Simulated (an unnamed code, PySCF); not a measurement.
# C5H6O at 7 levels of theory: results, times and hardware

C5H6O (SMILES Cc1ccoc1) has 12 atoms, and is taken here as neutral and with spin multiplicity 1. A geometry optimisation at the B3LYP-D4/def2-TZVPP level (270 basis functions) finished in 77 s in the unnamed code, on 4 threads of an Intel Xeon at 2.5 GHz (Skylake/Cascade Lake).

Neighbour distances at the start: C–O 1.36 Å, C–C 1.37 to 1.50 Å, C–H 1.09 to 1.11 Å. Geometry optimisations, computed with the unnamed code.

| Method | Basis | Energy (hartree) | Dipole (D) | Wall time | Hardware |
| --- | --- | --- | --- | --- | --- |
| PBE-D4 | def2-SVP (114 functions) | −268.82438 | 0.82 | 2.9 s | 4 threads, Intel Xeon Platinum 8488C (Sapphire Rapids) |
| r²SCAN-D4 | def2-TZVPP (270 functions) | −269.29464 | 0.94 | 77 s | 4 threads, Intel Xeon at 2.5 GHz (Skylake/Cascade Lake) |
| HF | 6-31G* (102 functions) | −267.66428 | 1.02 | 5.6 s | 4 threads, Intel Xeon Platinum 8488C (Sapphire Rapids) |
| B3LYP-D4 | def2-TZVPP (270 functions) | −269.46528 | 0.97 | 77 s | 4 threads, Intel Xeon at 2.5 GHz (Skylake/Cascade Lake) |
| PBE0-D4 | def2-TZVPP (270 functions) | −269.13841 | 0.91 | 61 s | 4 threads, Arm Neoverse N1 |

No ratio to PBE-D4/def2-SVP is drawn for r²SCAN-D4/def2-TZVPP, B3LYP-D4/def2-TZVPP or PBE0-D4/def2-TZVPP, since the runs differ in hardware and settings.

Another geometry was used too. Neighbour distances: C–O 1.35 Å, C–C 1.36 to 1.49 Å, C–H 1.09 to 1.10 Å. NMR calculations, run with PySCF 2.14.0 (with in-house routines). Settings: pcSseg-2 (300 functions); density fitting. Hardware for each run: 1 thread of an Arm Neoverse V1.

| Method | Mean C shielding (ppm) | Mean H shielding (ppm) | HOMO–LUMO gap (eV) |
| --- | --- | --- | --- |
| PBE | 68.7 | 26.61 | 4.84 |
| B97-2 | 73.2 | 26.78 | 6.51 |

The B3LYP-D4/def2-TZVPP run was launched with `dft run input.yaml --threads 4 --pin off --max-ram 10240MiB --backend cpu --events-out ev --progress --plain --runs-dir out`.

Times are wall-clock times, each measured once on a shared host, where other jobs can slow it. The times of the unnamed code are those of a development build of December 2026. Unless noted, its times include a search for a lower state from other starts. The results hold for the settings shown, and need not be converged.
